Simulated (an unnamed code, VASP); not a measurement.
# Timings for Sr2: r²SCAN

The system is a wire of composition Sr2. A relaxation of the atoms and part of the cell at the r²SCAN level (2 atoms, 1×1×9 k mesh) finished in 3.4 min in the unnamed code, on 2 threads of an Intel Xeon 6975P-C (Granite Rapids).

Starting cell: 2 atoms, edges of 9.000, 9.300 and 7.496 Å, angles of 90°. Relaxation of the atoms and part of the cell, run with the unnamed code. Further output: populations and fields on a grid. Settings: plane waves to 500 eV with PAW; a 1×1×9 k mesh; spin-polarised. r²SCAN took 3.4 min on 2 threads of an Intel Xeon 6975P-C (Granite Rapids). Result: gap 0.72 eV.

Another structure of this composition: 2 atoms, edges of 12.500, 9.300 and 4.350 Å, angles of 90°. Single point with forces, stress, populations and fields on a grid, run with VASP 6.6.1. Settings: plane waves to 520 eV with PAW (Sr_sv); a 1×1×16 k mesh; spin-polarised; PBE.

The r²SCAN run was launched with `dft run input.yaml --threads 2 --pin off --max-ram 5120MiB --backend cpu --events-out ev --progress --plain --runs-dir out`.

Times are wall-clock times, each measured once on a shared host, where other jobs can slow it. The unnamed code was a development build of December 2026, and later builds may differ in speed. With spin, its times can include a search for a lower state. Gaps lie between the cell's highest filled and lowest empty level on the k mesh. Some runs may not have reached the lowest state. Results belong to these settings; their convergence is not shown here.
